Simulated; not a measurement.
# What HF and r²SCAN cost for GeSiNH5F2

GeSiNH5F2 has 10 atoms, and is taken here as neutral and with spin multiplicity 1. A run at the r²SCAN-D4/def2-SVP level (117 basis functions) took 2.1 s, on 2 threads of an Intel Xeon Platinum 8259CL (Cascade Lake). Every run below took under ten seconds.

Neighbour distances include: Si–F 1.59 Å, Si–N 1.72 Å, Ge–H 1.64 Å, Si–H 1.44 Å. No bond of normal length joins SiNH3F2 and GeH2, which come within 2.25 Å. Single points, computed with an electronic-structure code. Each run used 2 threads of an Intel Xeon Platinum 8259CL (Cascade Lake).

| Method | Basis | Energy (hartree) | HOMO–LUMO gap (eV) | Wall time | Notes |
| --- | --- | --- | --- | --- | --- |
| r²SCAN-D4 | def2-SVP (117 functions) | −2623.35217 | 3.64 | 2.1 s | no search from other starts |
| HF | STO-3G (47 functions) | −2590.06134 | – | 0.42 s |  |

No ratio is drawn from the two times, since the runs differ in settings.

The r²SCAN-D4/def2-SVP run was launched with `dft run input.yaml --threads 2 --pin off --max-ram 4350MiB --events-out events.jsonl --progress --plain --runs-dir runs`.

Each time is the wall time of a single run on a shared host, where other jobs can slow it. The program was a development build of December 2026, and later builds may differ in speed. Unless noted, its times include a search for a lower state from other starts. Results belong to these settings; their convergence is not shown here.
